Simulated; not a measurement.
# Timings for CH3SSi: PBE, CCSD(T) and more

CH3SSi has 6 atoms, and is taken here as neutral and with spin multiplicity 2. A run at the CCSD(T)/def2-TZVPP level (157 basis functions) took 2.2 min, on 2 threads of an Arm Neoverse N1. Every run below took under five minutes.

Neighbour distances: Si–S 2.34 Å, Si–C 1.76 Å, S–H 1.35 to 1.36 Å, Si–H 1.50 Å. Single points, run with an electronic-structure code. Settings: def2-TZVPP (157 functions); unrestricted. Each one ran with 2 threads of an Arm Neoverse N1.
- PBE-D4: 6.0 s; energy −727.03824 hartree
- r²SCAN-D4: 19 s; energy −727.32532 hartree
- B3LYP-D4: 12 s; energy −727.44877 hartree
- PBE0-D4: 13 s; energy −727.09082 hartree
- ωB97M-V: 37 s; energy −727.32925 hartree
- CCSD(T) (11 frozen orbitals): 2.2 min; energy −726.38893 hartree, correlation energy −0.49276 hartree

No ratio to PBE-D4 is drawn for the higher levels, because of different settings or searches for a lower state. ⟨S²⟩ of the unrestricted determinant reaches 1.40, against 0.75 for a pure spin state. The T1 diagnostic reaches 0.062, so coupled cluster is less dependable here than usual.

The CCSD(T) run was launched with `dft run in.yaml --threads 2 --pin off --events-out ev --progress --plain --max-ram 4352MiB`.

Times are wall-clock times, each measured once on a shared host, where other jobs can slow it. The times of the program are those of a development build of December 2026. Unless noted, its times include a search for a lower state from other starts. Results belong to these settings; their convergence is not shown here.
